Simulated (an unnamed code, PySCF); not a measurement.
# The cost of calculations on C4H8BP

C4H8BP (SMILES C=CC=CBP) has 14 atoms, and is taken here as neutral and with spin multiplicity 1. A run at the CCSD(T)/def2-SVP level (128 basis functions) took 32 s in the unnamed code, on 2 threads of an Intel Xeon at 2.7 GHz.

Neighbour distances include: B–P 1.90 Å, C–C 1.34 to 1.45 Å, B–C 1.54 Å, P–H 1.42 Å. NMR calculations, run with PySCF 2.14.0 (with in-house routines). Settings: pcSseg-1 (149 functions); density fitting. Hardware for each run: 1 thread of an Arm Neoverse V1.

| Method | Mean C shielding (ppm) | Mean H shielding (ppm) | HOMO–LUMO gap (eV) |
| --- | --- | --- | --- |
| BP86 | 33.7 | 25.44 | 2.67 |
| PBE | 33.8 | 25.35 | 2.65 |
| B3LYP | 31.5 | 25.69 | 4.07 |
| PBE0 | 36.8 | 25.42 | 4.43 |
| WP04 | 27.6 | 26.23 | 3.65 |

Another geometry was used too. Neighbour distances include: B–P 1.90 Å, C–C 1.35 to 1.45 Å, B–C 1.54 Å, P–H 1.42 Å. Single points, run with the unnamed code. Hardware for each run: 2 threads of an Intel Xeon at 2.7 GHz.

| Method | Basis | Energy (hartree) | Correlation energy (hartree) | Wall time | Notes |
| --- | --- | --- | --- | --- | --- |
| MP2 | def2-TZVPP (309 functions) | −522.48282 | −0.89434 | 20 s | 10 frozen orbitals |
| CCSD(T) | def2-SVP (128 functions) | −522.10788 | −0.83412 | 32 s | 10 frozen orbitals |

No ratio is drawn from the two times, since the runs differ in settings.

Another geometry was used too. Neighbour distances include: B–P 1.94 Å, C–C 1.33 to 1.44 Å, B–C 1.54 Å, P–H 1.39 Å. Single point, computed with the unnamed code. Settings: def2-SVP (128 functions); no search from other starts. r²SCAN-D4 took 3.3 s on 2 threads of an Intel Xeon at 2.7 GHz. Result: energy −522.99472 hartree.

The CCSD(T)/def2-SVP run was launched with `dft run input.yaml --threads 2 --pin off --max-ram 4350MiB --events-out events.jsonl --progress --plain --runs-dir runs`.

Each time is the wall time of a single run on a host shared with other jobs, which makes it rough. The unnamed code was a development build of December 2026, and later builds may differ in speed. Unless noted, its times include a search for a lower state from other starts. Results belong to these settings; their convergence is not shown here.
